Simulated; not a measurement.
# Timings for CH3GaInSi: r²SCAN, CCSD(T) and more

CH3GaInSi has 7 atoms, and is taken here with a charge of +1 and with spin multiplicity 1. A run at the CCSD(T)/def2-SVP level (105 basis functions) took 12 s, on 2 threads of an Intel Xeon Platinum 8259CL (Cascade Lake). Every run below took under a minute.

Neighbour distances include: In–C 2.53 Å, Ga–C 2.17 Å, Si–C 1.75 Å, Si–H 1.48 Å. Single points, computed with an electronic-structure code. Settings: core potential. Each run used 2 threads of an Intel Xeon Platinum 8259CL (Cascade Lake).

| Method | Basis | Energy (hartree) | Correlation energy (hartree) | HOMO–LUMO gap (eV) | Wall time | Notes |
| --- | --- | --- | --- | --- | --- | --- |
| PBE0 | def2-TZVPD (217 functions) | −2443.73821 | – | 4.02 | 11 s | also forces |
| MP2 | def2-TZVPP (213 functions) | −2441.54351 | −0.74112 | – | 11 s | 19 frozen orbitals |
| CCSD(T) | def2-SVP (105 functions) | −2440.93675 | −0.53278 | – | 12 s | 19 frozen orbitals |

No ratio to PBE0/def2-TZVPD is drawn for MP2/def2-TZVPP or CCSD(T)/def2-SVP, since the runs differ in settings.

Another geometry was used too. Neighbour distances include: In–C 2.52 Å, Ga–C 2.28 Å, Si–C 1.80 Å, Si–H 1.47 Å. Single point, run with an electronic-structure code. Settings: def2-SVP (105 functions); no search from other starts; core potential. r²SCAN-D4 took 1.9 s on 2 threads of an Intel Xeon Platinum 8259CL (Cascade Lake). Result: energy −2443.76850 hartree, HOMO–LUMO gap 2.78 eV.

The CCSD(T)/def2-SVP run was launched with `dft run input.yaml --threads 2 --pin off --max-ram 4350MiB --events-out events.jsonl --progress --plain --runs-dir runs`.

Each time is the wall time of a single run on a shared host, where other jobs can slow it. The times of the program are those of a development build of December 2026. Unless noted, its times include a search for a lower state from other starts. The results hold for the settings shown, and need not be converged.
